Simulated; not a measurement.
How long does CCSD(T) take for C2H9ClSi?

C2H9ClSi has 13 atoms, and is taken here as neutral and with spin multiplicity 1. A run at the CCSD(T)/def2-TZVPP level (272 basis functions) needed 22 s, on 8 threads of an Intel Xeon 6975P-C (Granite Rapids). Every run below took under a minute.

Neighbour distances include: Si–Cl 2.06 Å, Si–C 1.86 Å, C–C 1.53 Å, Si–H 1.48 Å. No bond of normal length joins C2H7ClSi and H2, which come within 2.87 Å. The geometry need not be a minimum. Single points, computed with an electronic-structure code. Each run used 8 threads of an Intel Xeon 6975P-C (Granite Rapids).

Method     Basis                       Energy (hartree)  Correlation energy (hartree)  HOMO–LUMO gap (eV)  Wall time  Notes
LDA        def2-TZVPP (272 functions)  −827.93408        –                             –                   0.65 s
PBE-D4     def2-TZVPP (272 functions)  −830.94175        –                             –                   0.91 s
B97M-V     def2-TZVPP (272 functions)  −831.21105        –                             –                   2.6 s
r²SCAN-D4  def2-TZVPP (272 functions)  −831.29234        –                             –                   1.2 s
HF         STO-3G (37 functions)       −820.26347        –                             –                   0.10 s
B3LYP-D4   def2-TZVPP (272 functions)  −831.46549        –                             –                   1.4 s
PBE0-D4    def2-TZVPP (272 functions)  −831.02930        –                             8.74                1.3 s
ωB97M-V    def2-TZVPP (272 functions)  −831.29052        –                             –                   3.1 s
B2PLYP     def2-TZVPP (272 functions)  −831.06637        –                             –                   2.7 s      12 frozen orbitals
MP2        def2-QZVPP (524 functions)  −830.27338        −0.75599                      –                   8.5 s      12 frozen orbitals
RPA@PBE    def2-TZVPP (272 functions)  −830.68442        −1.24066                      –                   2.5 s      12 frozen orbitals
CCSD(T)    def2-TZVPP (272 functions)  −830.28714        −0.79601                      –                   22 s       12 frozen orbitals

At the same numerical settings on the same kind of machine, B2PLYP/def2-TZVPP took about as long as B97M-V/def2-TZVPP, RPA@PBE/def2-TZVPP about as long and CCSD(T)/def2-TZVPP about 8.2 times as long. No ratio to B97M-V/def2-TZVPP is drawn for MP2/def2-QZVPP, since the runs differ in settings.

The CCSD(T)/def2-TZVPP run was launched with:
    dft run in.yaml --threads 8 --pin off --events-out ev --progress --plain --max-ram 19148MiB

Each time is the wall time of a single run on a shared host, where other jobs can slow it. The times of the program are those of a development build of December 2026. Unless noted, its times include a search for a lower state from other starts. The results hold for the settings shown, and need not be converged.
